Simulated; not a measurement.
# Zr3N3 at 3 levels of theory: results, times and hardware

Zr3N3 has 6 atoms, and is taken here with a charge of −1 and with spin multiplicity 3, which need not be its ground state. A run at the PBE0-D4/def2-TZVPD level (231 basis functions) took 18 s, on 4 threads of an Arm Neoverse V2. Every run below took under a minute.

Neighbour distances: Zr–Zr 2.91 to 2.97 Å, Zr–N 1.88 to 2.07 Å. Single points, run with an electronic-structure code. Settings: def2-TZVPD (231 functions); unrestricted; no search from other starts; core potential. Each run used 4 threads of an Arm Neoverse V2.

| Method | Energy (hartree) | Wall time | Notes |
| --- | --- | --- | --- |
| PBE-D4 | −305.53648 | 11 s | started from an earlier run |
| r²SCAN-D4 | −305.63544 | 56 s | started from an earlier run |
| PBE0-D4 | −305.41901 | 18 s |  |

No ratio to PBE-D4 is drawn for r²SCAN-D4 or PBE0-D4, because of different settings or a start from an earlier run. The highest filled level lies above zero in at least one run, where the extra charge is then held only by the finite basis.

The PBE0-D4 run was launched with `dft run in.yaml --threads 4 --pin off --events-out ev --progress --plain --max-ram 4787MiB`.

Times are wall-clock times, each measured once on a shared host, where other jobs can slow it. The program was a development build of December 2026, and later builds may differ in speed. The results hold for the settings shown, and need not be converged.
